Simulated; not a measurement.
# The cost of calculations on C10H8Cl2MnN2

C10H8Cl2MnN2 has 23 atoms, and is taken here as neutral and with spin multiplicity 2. A run at the RPA@PBE/def2-TZVP level (539 basis functions) took 10 s, on one NVIDIA H100 GPU and 2 threads of an AMD EPYC 7R13 (Zen 3), building on an earlier run. Every run below took under a minute.

Neighbour distances include: Mn–Cl 2.17 Å, Mn–N 1.85 Å, C–N 1.36 to 1.39 Å, C–C 1.39 to 1.43 Å. Single points, run with an electronic-structure code. Settings: def2-TZVP (539 functions); unrestricted; no search from other starts; started from an earlier run. Each one ran with one NVIDIA H100 GPU and 2 threads of an AMD EPYC 7R13 (Zen 3).

| Method | Energy (hartree) | Correlation energy (hartree) | Wall time | Notes |
| --- | --- | --- | --- | --- |
| LDA | −2557.44661 | – | 6.5 s | density fitting |
| PBE-D4 | −2565.95410 | – | 5.5 s | density fitting |
| r²SCAN-D4 | −2566.78556 | – | 8.5 s | density fitting |
| HF | −2561.24965 | – | 8.5 s | density fitting |
| PBE0-D4 | −2566.02454 | – | 9.5 s | density fitting |
| ωB97M-V | −2566.79903 | – | 45 s | density fitting |
| MP2 | −2563.93389 | −2.68383 | 12 s | 27 frozen orbitals |
| RPA@PBE | −2565.38349 | −4.46115 | 10 s | 27 frozen orbitals |

No ratio to PBE-D4 is drawn for the higher levels, because of different settings or a start from an earlier run. ⟨S²⟩ of the unrestricted determinant reaches 3.10, against 0.75 for a pure spin state.

The RPA@PBE run was launched with `dft run in.yaml --threads 2 --pin off --events-out ev --progress --plain --max-ram 22528MiB --backend cuda --devices 0, --max-vram 18GiB`.

Each time is the wall time of a single run on a host shared with other jobs, which makes it rough. Other jobs may have used the GPU too. The times of the program are those of a development build of December 2026. The results hold for the settings shown, and need not be converged.
